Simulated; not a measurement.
What PBE and HSE06 cost for Mg64HO64

The system is a supercell of composition Mg64HO64. A run at the HSE06 level (129 atoms, 1×1×1 k mesh) took 26 s, on one NVIDIA H100 GPU and 4 threads of an AMD EPYC 7R13 (Zen 3).

Cell: 129 atoms, edges of 12.033 Å, angles of 60°, 9.55 Å³ per atom. Single points with forces, run with an electronic-structure code. Settings: spin-polarised; total moment held. Hardware for each run: one NVIDIA H100 GPU and 4 threads of an AMD EPYC 7R13 (Zen 3).

Method  Basis                         k mesh         Gap (eV)  Largest force (eV/Å)  Net moment (μB)  Wall time
PBE     PAW (an earlier set), 420 eV  1×1×1 shifted  1.30      0.032                 1.00             3.1 s
r²SCAN  PAW (an earlier set), 500 eV  1×1×1          2.11      0.026                 1.00             3.6 s
HSE06   PAW (an earlier set), 420 eV  1×1×1          2.99      0.084                 1.00             26 s

No ratio to PBE is drawn for r²SCAN or HSE06, since the runs differ in settings.

Times are wall-clock times, each measured once on a shared host, where other jobs can slow it. Other jobs may have used the GPU too. The times of the program are those of a development build of December 2026. With spin, its times can include a search for a lower state. Gaps lie between the cell's highest filled and lowest empty level on the k mesh. Results belong to these settings; their convergence is not shown here.
